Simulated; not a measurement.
# The cost of calculations on C3H3B

C3H3B has 7 atoms, and is taken here as neutral and with spin multiplicity 1. A run at the CCSD(T)/def2-TZVPP level (166 basis functions) took 28 s, on 2 threads of an Arm Neoverse V1. Every run below took under a minute.

Neighbour distances: C–C 1.34 to 1.50 Å, B–C 1.45 to 1.65 Å, C–H 1.07 to 1.09 Å. Single points, computed with an electronic-structure code. Settings: def2-TZVPP (166 functions). Hardware for each run: 2 threads of an Arm Neoverse V1.
- PBE-D4: 1.8 s; energy −140.70323 hartree
- r²SCAN-D4: 3.2 s; energy −140.80631 hartree
- B3LYP-D4: 2.2 s; energy −140.90317 hartree
- PBE0-D4: 2.2 s; energy −140.71520 hartree, HOMO–LUMO gap 5.78 eV
- ωB97M-V: 7.0 s; energy −140.83132 hartree
- CCSD(T) (4 frozen orbitals): 28 s; energy −140.56050 hartree, correlation energy −0.61728 hartree

At the same numerical settings on the same kind of machine, r²SCAN-D4 took about 1.8 times as long as PBE-D4, ωB97M-V about 3.9 times and CCSD(T) about 15 times.

The CCSD(T) run was launched with `dft run in.yaml --threads 2 --pin off --events-out ev --progress --plain --max-ram 4352MiB`.

Times are wall-clock times, each measured once on a shared host, where other jobs can slow it. The program was a development build of December 2026, and later builds may differ in speed. Unless noted, its times include a search for a lower state from other starts. Results belong to these settings; their convergence is not shown here.
